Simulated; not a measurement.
# How long does CCSD(T) take for C4H6ClNO?

C4H6ClNO (SMILES CC(CCl)=NC=O) has 13 atoms, and is taken here as neutral and with spin multiplicity 1. A run at the CCSD(T)/def2-SVP level (132 basis functions) needed 57 s, on 2 threads of an Intel Xeon at 2.5 GHz (Skylake/Cascade Lake).

Neighbour distances include: C–Cl 1.79 Å, C–O 1.20 Å, C–N 1.27 to 1.38 Å, C–C 1.50 to 1.51 Å. Single points, computed with an electronic-structure code. Each run used 2 threads of an Intel Xeon at 2.5 GHz (Skylake/Cascade Lake).
- MP2 (def2-TZVPP, 312 functions; 11 frozen orbitals): 30 s; energy −745.15293 hartree, correlation energy −1.26934 hartree
- CCSD(T) (def2-SVP, 132 functions; 11 frozen orbitals): 57 s; energy −744.50025 hartree, correlation energy −1.10357 hartree

No ratio is drawn from the two times, since the runs differ in settings.

Another geometry was used too. Neighbour distances include: C–Cl 1.79 Å, C–O 1.20 Å, C–N 1.25 to 1.35 Å, C–C 1.49 to 1.51 Å. Single point, computed with an electronic-structure code. Settings: def2-SVP (132 functions); no search from other starts. r²SCAN-D4 took 3.3 s on 2 threads of an Intel Xeon at 2.5 GHz (Skylake/Cascade Lake). Result: energy −745.64384 hartree, HOMO–LUMO gap 3.83 eV.

The CCSD(T)/def2-SVP run was launched with `dft run input.yaml --threads 2 --pin off --max-ram 5220MiB --events-out events.jsonl --progress --plain --runs-dir runs`.

Each time is the wall time of a single run on a host shared with other jobs, which makes it rough. The program was a development build of December 2026, and later builds may differ in speed. Unless noted, its times include a search for a lower state from other starts. The results hold for the settings shown, and need not be converged.
